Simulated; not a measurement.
# How long does r²SCAN take for Ga3BiSb2?

The system is a crystal of composition Ga3BiSb2. A run at the r²SCAN level (6 atoms, 8×8×8 k mesh) finished in 48 s, on 2 threads of an Arm Neoverse V2. Every run below took under a minute.

Cell: 6 atoms, space group I-4m2, edges of 9.813 Å, angles of 154.2°, 154.2° and 36.9°, 29.86 Å³ per atom. Single points with forces, stress and bands on a path, run with an electronic-structure code. Settings: an 8×8×8 k mesh; no spin polarisation. Each one ran with 2 threads of an Arm Neoverse V2.

| Method | Basis | Gap (eV) | Pressure (GPa) | Largest force (eV/Å) | Wall time |
| --- | --- | --- | --- | --- | --- |
| PBE | PAW, 420 eV | none | 1.9 | 0.015 | 31 s |
| r²SCAN | PAW, 500 eV | none | 0.0 | 0.000 | 48 s |

No ratio is drawn from the two times, since the runs differ in settings.

The r²SCAN run was launched with `dft run input.yaml --threads 2 --pin off --max-ram 3686MiB --backend cpu --events-out ev --progress --plain --runs-dir out`.

Each time is the wall time of a single run on a host shared with other jobs, which makes it rough. The times of the program are those of a development build of December 2026. The results hold for the settings shown, and need not be converged.
